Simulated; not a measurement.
# C16H11NS: results and run times by method

C16H11NS (SMILES Cc1ccc2c(c1)sc1cnc3ccccc3c12) has 29 atoms, and is taken here as neutral and with spin multiplicity 1. A run at the r²SCAN-D4/def2-SVP level (311 basis functions) finished in 3.0 s, on 8 threads of an Intel Xeon 6975P-C (Granite Rapids).

Neighbour distances: C–S 1.74 Å, C–N 1.30 to 1.35 Å, C–C 1.37 to 1.50 Å, C–H 1.08 to 1.09 Å. Single points, run with an electronic-structure code. Hardware for each run: 8 threads of an Intel Xeon 6975P-C (Granite Rapids).

| Method | Basis | Energy (hartree) | HOMO–LUMO gap (eV) | Wall time | Notes |
| --- | --- | --- | --- | --- | --- |
| r²SCAN-D4 | def2-SVP (311 functions) | −1068.30150 | 3.20 | 3.0 s | no search from other starts |
| HF | STO-3G (105 functions) | −1051.82887 | – | 0.60 s |  |

No cost ratio is given, since the runs differ in settings.

The r²SCAN-D4/def2-SVP run was launched with `dft run input.yaml --threads 8 --pin off --max-ram 20880MiB --events-out events.jsonl --progress --plain --runs-dir runs`.

Each time is the wall time of a single run on a host shared with other jobs, which makes it rough. The times of the program are those of a development build of December 2026. Unless noted, its times include a search for a lower state from other starts. The results hold for the settings shown, and need not be converged.
